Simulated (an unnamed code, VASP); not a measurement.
What PBE and PBE0 cost for Cs2CuF6

The system is a crystal of composition Cs2CuF6. A run at the PBE0 level (9 atoms, 2×2×3 k mesh) finished in 30 min in VASP, with 1 MPI rank on an Intel Xeon Platinum 8375C (Ice Lake).

Cell: 9 atoms, space group P-3m1, edges of 6.308, 6.308 and 5.061 Å, angles of 90°, 90° and 120°, 19.38 Å³ per atom. Single point with forces, stress and fields on a grid, computed with VASP 6.6.1. Settings: plane waves to 520 eV with PAW (Cs_sv, Cu, F); a 2×2×3 k mesh; no spin polarisation. PBE0 (PRECFOCK = Fast) took 30 min with 1 MPI rank on an Intel Xeon Platinum 8375C (Ice Lake). Result: no gap, pressure −5.7 GPa, largest force 2.392 eV/Å.

The forces show that the atoms are well away from equilibrium. The time of PBE0 includes a first step with PBE, which took 60 s.

The cell is the same as above. Single point with forces, stress and fields on a grid, run with the unnamed code. Settings: plane waves to 420 eV with PAW; a 4×4×4 k mesh; no spin polarisation; PBE. Result: no gap, pressure −3.5 GPa, largest force 1.068 eV/Å.

The forces show that the atoms are well away from equilibrium.

Each step of the PBE0 run was launched with:
    mpirun -np 1 vasp_std > vasp.out

Times are wall-clock times, each measured once on a host shared with other jobs, which makes it rough. The unnamed code was a development build of December 2026. The 2×2×3 mesh is coarse, and a denser one would cost more. The results hold for the settings shown, and need not be converged.
